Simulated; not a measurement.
# The cost of calculations on GdTaO4

The system is a crystal of composition GdTaO4. A run at the r²SCAN level (12 atoms, 6×6×6 k mesh) needed 5.2 min, on 1 thread of an Intel Xeon at 2.7 GHz. Every run below took under ten minutes.

Cell: 12 atoms, space group C2/c, edges of 6.633, 6.633 and 5.124 Å, angles of 110.3°, 110.3° and 115.2°, 12.93 Å³ per atom. Single points with forces, stress and populations, run with an electronic-structure code. Settings: a 6×6×6 k mesh; spin-polarised. Each run used 1 thread of an Intel Xeon at 2.7 GHz.

| Method | Basis | Gap (eV) | Pressure (GPa) | Largest force (eV/Å) | Net moment (μB) | Wall time | Notes |
| --- | --- | --- | --- | --- | --- | --- | --- |
| PBE | PAW, 420 eV | 3.30 | 0.0 | 0.002 | 14.00 | 7.6 min | also bands on a path, DOS and fields on a grid |
| r²SCAN | PAW, 500 eV | 4.49 | −4.5 | 0.343 | 14.00 | 5.2 min |  |

No cost ratio is given, since the runs differ in settings.

The r²SCAN run was launched with `dft run input.yaml --threads 1 --pin off --max-ram 2560MiB --backend cpu --events-out ev --progress --plain --runs-dir out`.

Times are wall-clock times, each measured once on a host shared with other jobs, which makes it rough. The program was a development build of December 2026, and later builds may differ in speed. With spin, its times can include a search for a lower state. Gaps are read on the k mesh, which can miss the band edges. Some runs may not have reached the lowest state. Results belong to these settings; their convergence is not shown here.
